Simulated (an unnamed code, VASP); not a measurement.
# GaAl2P3: results and run times by method

The system is a crystal of composition GaAl2P3. A run at the HSE06 level (6 atoms, 6×6×6 k mesh) took 73 s in the unnamed code, on one NVIDIA H100 GPU and 2 threads of an AMD EPYC 7R13 (Zen 3).

Cell: 6 atoms, space group I-4m2, edges of 8.645 Å, angles of 154.1°, 154.1° and 36.9°, 20.46 Å³ per atom. Single points with forces and stress, computed with the unnamed code. Settings: no spin polarisation.

| Method | Basis | k mesh | Gap (eV) | Pressure (GPa) | Largest force (eV/Å) | Wall time | Hardware | Notes |
| --- | --- | --- | --- | --- | --- | --- | --- | --- |
| PBE | PAW, 420 eV | 10×10×10 | 1.60 | 1.7 | 0.072 | 15 s | 2 threads, AMD EPYC 7R13 (Zen 3) | also bands on a path |
| r²SCAN | PAW, 500 eV | 6×6×6 | 1.90 | 0.0 | 0.002 | 6.1 s | 4 threads, Arm Neoverse V1 |  |
| HSE06 | PAW, 420 eV | 6×6×6 | 2.27 | 0.1 | 0.045 | 73 s | 1 × NVIDIA H100 + 2 threads, AMD EPYC 7R13 (Zen 3) | also bands on a path |
| PBE0 | PAW, 420 eV | 6×6×6 | 2.94 | 0.0 | 0.036 | 97 s | 1 × NVIDIA H100 + 2 threads, AMD EPYC 7R13 (Zen 3) | also bands on a path |

No ratio to PBE is drawn for r²SCAN, HSE06 or PBE0, since the runs differ in hardware and settings.

The cell is the same as above. Single points with forces and stress, computed with VASP 6.6.1. Settings: plane waves to 520 eV with PAW (Al, Ga_d, P); no spin polarisation.

| Method | k mesh | Gap (eV) | Pressure (GPa) | Largest force (eV/Å) | Hardware | Notes |
| --- | --- | --- | --- | --- | --- | --- |
| PBE | 10×10×10 | 1.60 | 1.6 | 0.078 | 1 MPI rank, Intel Xeon 6975P-C (Granite Rapids) |  |
| r²SCAN | 8×8×8 | 1.91 | −0.2 | 0.028 | 1 MPI rank, AMD EPYC (Zen 5) |  |
| HSE06 | 4×4×4 | 2.28 | 0.0 | 0.059 | 4 MPI ranks, Intel Xeon Platinum 8259CL (Cascade Lake) | PRECFOCK = Fast |

Starting cell: 6 atoms, space group I-4m2, edges of 8.703 Å, angles of 154.1°, 154.1° and 36.9°, 20.88 Å³ per atom. Relaxation of cell and atoms, computed with the unnamed code. Settings: plane waves to 500 eV with PAW; an 8×8×8 k mesh; no spin polarisation. r²SCAN took 49 s on 2 threads of an AMD EPYC 7R13 (Zen 3). Result: relaxed volume 20.46 Å³/atom, gap 1.91 eV.

The r²SCAN (unnamed code, relaxation) run was launched with `dft run input.yaml --threads 2 --pin off --max-ram 20275MiB --backend cpu --events-out ev --progress --plain --runs-dir out`.

Times are wall-clock times, each measured once on a host shared with other jobs, which makes it rough. Other jobs may have used the GPU too. The times of the unnamed code are those of a development build of December 2026. Gaps are read on the k mesh, which can miss the band edges. Results belong to these settings; their convergence is not shown here.
